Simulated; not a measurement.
# Timings for Si3N4: PBE, HSE06 and more

The system is a periodic cell of composition Si3N4. A run at the HSE06 level (168 atoms, 1×1×1 shifted k mesh) took 2.8 min, on one NVIDIA GB300 GPU and 8 threads of an Arm Neoverse V2. Every run below took under five minutes.

Cell: 168 atoms, space group P6_3/m, edges of 15.249, 15.249 and 8.731 Å, angles of 90°, 90° and 120°, 10.47 Å³ per atom. Single points with forces, populations and analysis of states, computed with an electronic-structure code. Settings: a 1×1×1 shifted k mesh; no spin polarisation; symmetry off.
- LDA (plane waves to 420 eV with PAW): 14 s on one NVIDIA H100 GPU and 2 threads of an AMD EPYC 7R13 (Zen 3); gap 4.72 eV, largest force 0.027 eV/Å
- PBE (plane waves to 420 eV with PAW): 24 s on one NVIDIA H100 GPU and 2 threads of an AMD EPYC 7R13 (Zen 3); gap 4.89 eV, largest force 0.036 eV/Å
- r²SCAN (plane waves to 500 eV with PAW): 19 s on one NVIDIA GB300 GPU and 8 threads of an Arm Neoverse V2; gap 5.52 eV, largest force 0.071 eV/Å
- HSE06 (plane waves to 420 eV with PAW): 2.8 min on one NVIDIA GB300 GPU and 8 threads of an Arm Neoverse V2; gap 6.33 eV, largest force 0.050 eV/Å
- PBE0 (plane waves to 420 eV with PAW): 3.6 min on one NVIDIA H100 GPU and 2 threads of an AMD EPYC 7R13 (Zen 3); gap 7.09 eV, largest force 0.052 eV/Å

No ratio to PBE is drawn for r²SCAN, HSE06 or PBE0, because of different hardware or settings or a GPU on a shared host. The gap is 1.44 eV wider with HSE06 than with PBE.

The HSE06 run was launched with `dft run in.yaml --threads 8 --pin off --max-ram 118750MiB --runs-dir r --events-out ev --progress --plain --backend cuda --devices 0,`.

Times are wall-clock times, each measured once on a host shared with other jobs, which makes it rough. Other jobs may have used the GPU too. The program was a development build of December 2026, and later builds may differ in speed. Gaps are read on the k mesh, which can miss the band edges. The 1×1×1 mesh is coarse, and a denser one would cost more. Results belong to these settings; their convergence is not shown here.
